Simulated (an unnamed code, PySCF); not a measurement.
How long does CCSD(T) take for C5H4N2?

C5H4N2 (SMILES C#Cc1ncc[nH]1) has 11 atoms, and is taken here as neutral and with spin multiplicity 1. A run at the CCSD(T)/def2-SVP level (118 basis functions) took 22 s in the unnamed code, on 2 threads of an Arm Neoverse V1.

Neighbour distances: C–N 1.31 to 1.37 Å, C–C 1.20 to 1.41 Å, N–H 1.01 Å, C–H 1.05 to 1.07 Å. NMR calculations, computed with PySCF 2.14.0 (with in-house routines). Settings: density fitting. Each one ran with 1 thread of an Arm Neoverse V1.

Method  Basis                      Mean C shielding (ppm)  Mean H shielding (ppm)  HOMO–LUMO gap (eV)  Notes
LDA     pcSseg-1 (139 functions)   69.0                    24.97                   4.12
PBE0    pcSseg-1 (139 functions)   76.1                    25.34                   6.00                also field gradients and fields on a grid
X3LYP   6-31++G** (150 functions)  93.4                    25.51                   5.62                also field gradients

No ratio to LDA/pcSseg-1 is drawn for PBE0/pcSseg-1 or X3LYP/6-31++G**, since the runs differ in settings.

Another geometry was used too. Neighbour distances: C–N 1.32 to 1.37 Å, C–C 1.21 to 1.42 Å, N–H 1.01 Å, C–H 1.07 to 1.09 Å. Single points, run with the unnamed code. Hardware for each run: 2 threads of an Arm Neoverse V1.

Method   Basis                       Energy (hartree)  Correlation energy (hartree)  Wall time  Notes
MP2      def2-TZVPP (273 functions)  −301.77126        −1.17083                      14 s       7 frozen orbitals
CCSD(T)  def2-SVP (118 functions)    −301.29566        −1.03250                      22 s       7 frozen orbitals

No cost ratio is given, since the runs differ in settings.

Neighbour distances: C–N 1.31 to 1.37 Å, C–C 1.20 to 1.41 Å, N–H 1.01 Å, C–H 1.05 to 1.07 Å. Single point, computed with the unnamed code. Settings: def2-SVP (118 functions); no search from other starts. r²SCAN-D4 took 3.6 s on 2 threads of an Intel Xeon at 2.7 GHz. Result: energy −301.97062 hartree, HOMO–LUMO gap 4.44 eV.

The CCSD(T)/def2-SVP run was launched with:
    dft run input.yaml --threads 2 --pin off --max-ram 4350MiB --events-out events.jsonl --progress --plain --runs-dir runs

Times are wall-clock times, each measured once on a host shared with other jobs, which makes it rough. The unnamed code was a development build of December 2026, and later builds may differ in speed. Unless noted, its times include a search for a lower state from other starts. Results belong to these settings; their convergence is not shown here.
